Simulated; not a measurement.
# How long does r²SCAN take for GeSiH4ClF?

GeSiH4ClF has 8 atoms, and is taken here as neutral and with spin multiplicity 1. A run at the r²SCAN-D4/def2-SVP level (102 basis functions) needed 1.2 s, on 2 threads of an Intel Xeon Platinum 8375C (Ice Lake). Every run below took under ten seconds.

Neighbour distances include: Ge–Cl 2.41 Å, Ge–Si 2.39 Å, Si–Cl 2.28 Å, Si–F 1.62 Å. No bond of normal length joins GeSiH2ClF, H and H, which come within 0.78 Å. Single points, computed with an electronic-structure code. Each one ran with 2 threads of an Intel Xeon Platinum 8375C (Ice Lake).
- r²SCAN-D4 (def2-SVP, 102 functions; no search from other starts): 1.2 s; energy −2928.28861 hartree, HOMO–LUMO gap 3.92 eV
- HF (STO-3G, 45 functions): 0.22 s; energy −2892.26171 hartree

No cost ratio is given, since the runs differ in settings.

The r²SCAN-D4/def2-SVP run was launched with `dft run input.yaml --threads 2 --pin off --max-ram 4350MiB --events-out events.jsonl --progress --plain --runs-dir runs`.

Times are wall-clock times, each measured once on a host shared with other jobs, which makes it rough. The program was a development build of December 2026, and later builds may differ in speed. Unless noted, its times include a search for a lower state from other starts. The results hold for the settings shown, and need not be converged.
